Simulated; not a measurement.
NaC12: results and run times by method

The system is a crystal of composition NaC12. A run at the r²SCAN level (13 atoms, 12×12×6 k mesh) finished in 6.6 min, on 1 thread of an Arm Neoverse N1. Every run below took under ten minutes.

Cell: 13 atoms, space group P6/mmm, edges of 4.292, 4.292 and 7.801 Å, angles of 90°, 90° and 120°, 9.57 Å³ per atom. Single points with forces and stress, computed with an electronic-structure code. Settings: no spin polarisation. Each one ran with 1 thread of an Arm Neoverse N1.

Method      Basis        k mesh   Gap (eV)  Pressure (GPa)  Largest force (eV/Å)  Wall time  Notes
PBE-D3(BJ)  PAW, 420 eV  6×6×4    none      −0.2            0.013                 18 s
PBEsol      PAW, 420 eV  12×12×6  none      −0.7            0.011                 3.4 min    also bands on a path, DOS, populations and fields on a grid
r²SCAN      PAW, 500 eV  12×12×6  none      −1.4            0.014                 6.6 min    also bands on a path, DOS, populations and fields on a grid

No ratio to PBE-D3(BJ) is drawn for r²SCAN, since the runs differ in settings.

The r²SCAN run was launched with:
    dft run input.yaml --threads 1 --pin off --max-ram 2560MiB --backend cpu --events-out ev --progress --plain --runs-dir out

Times are wall-clock times, each measured once on a host shared with other jobs, which makes it rough. The times of the program are those of a development build of December 2026. The results hold for the settings shown, and need not be converged.
